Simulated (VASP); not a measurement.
# What PBE and r²SCAN cost for K2PtH4

The system is a crystal of composition K2PtH4. A run at the r²SCAN level (14 atoms, 6×6×4 k mesh) finished in 8.6 min in VASP, with 1 MPI rank on an Intel Xeon 6975P-C (Granite Rapids).

Cell: 14 atoms, space group P4_2/mnm, edges of 5.578, 5.578 and 8.112 Å, angles of 90°, 18.03 Å³ per atom. Single points with forces, stress and field gradients, run with VASP 6.6.1. Settings: a 6×6×4 k mesh; no spin polarisation.
- PBE (plane waves to 520 eV with PAW (H, K_sv, Pt)): 11 min with 1 MPI rank on an Intel Xeon Platinum 8488C (Sapphire Rapids); gap 3.33 eV, pressure 1.1 GPa, largest force 0.141 eV/Å
- r²SCAN (plane waves to 440 eV with PAW (H, K_sv, Pt)): 8.6 min with 1 MPI rank on an Intel Xeon 6975P-C (Granite Rapids); gap 3.59 eV, pressure −0.1 GPa, largest force 0.010 eV/Å

No cost ratio is given, since the runs differ in hardware and settings. The time of r²SCAN includes a first step with PBE, which took 2.3 min.

Each step of the r²SCAN run was launched with `mpirun -np 1 vasp_std > vasp.out`.

Times are wall-clock times, each measured once on a host shared with other jobs, which makes it rough. Gaps are read on the k mesh, which can miss the band edges. Results belong to these settings; their convergence is not shown here.
